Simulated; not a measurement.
# Timings for C2H7FSSi: PBE, CCSD(T) and more

C2H7FSSi (SMILES CSC(F)[SiH3]) has 12 atoms, and is taken here as neutral and with spin multiplicity 1. A run at the CCSD(T)/def2-TZVPP level (275 basis functions) finished in 4.0 min, on 4 threads of an Arm Neoverse V1. Every run below took under five minutes.

Neighbour distances include: C–S 1.77 to 1.80 Å, Si–C 1.91 Å, C–F 1.40 Å, Si–H 1.48 Å. Single points, computed with an electronic-structure code. Each one ran with 4 threads of an Arm Neoverse V1.

| Method | Basis | Energy (hartree) | Correlation energy (hartree) | HOMO–LUMO gap (eV) | Dipole (D) | Wall time | Notes |
| --- | --- | --- | --- | --- | --- | --- | --- |
| PBE-D4 | def2-TZVPP (275 functions) | −867.50990 | – | 5.22 | 1.79 | 3.0 s | also forces |
| r²SCAN-D4 | def2-TZVPP (275 functions) | −867.88772 | – | 5.79 | 1.85 | 6.0 s | also forces |
| B3LYP-D4 | def2-TZVPP (275 functions) | −868.09196 | – | 6.88 | 1.83 | 6.0 s | also forces |
| PBE0-D4 | def2-TZVPP (275 functions) | −867.58296 | – | 7.33 | – | 3.8 s |  |
| ωB97X-V | def2-TZVPP (275 functions) | −867.87100 | – | 11.73 | – | 9.0 s |  |
| B2PLYP | def2-TZVPP (275 functions) | −867.65065 | – | – | – | 7.0 s | 13 frozen orbitals |
| MP2 | def2-QZVPP (521 functions) | −866.79135 | −0.97262 | – | – | 28 s | 13 frozen orbitals |
| CCSD(T) | def2-TZVPP (275 functions) | −866.78384 | −0.99365 | – | – | 4.0 min | 13 frozen orbitals |

On like hardware and at like settings, r²SCAN-D4/def2-TZVPP took about 2.0 times as long as PBE-D4/def2-TZVPP, and B3LYP-D4/def2-TZVPP about 2.0 times. No ratio to PBE-D4/def2-TZVPP is drawn for the other higher levels, since the runs differ in settings.

The CCSD(T)/def2-TZVPP run was launched with `dft run in.yaml --threads 4 --pin off --events-out ev --progress --plain --max-ram 10444MiB`.

Times are wall-clock times, each measured once on a host shared with other jobs, which makes it rough. The times of the program are those of a development build of December 2026. Unless noted, its times include a search for a lower state from other starts. Results belong to these settings; their convergence is not shown here.
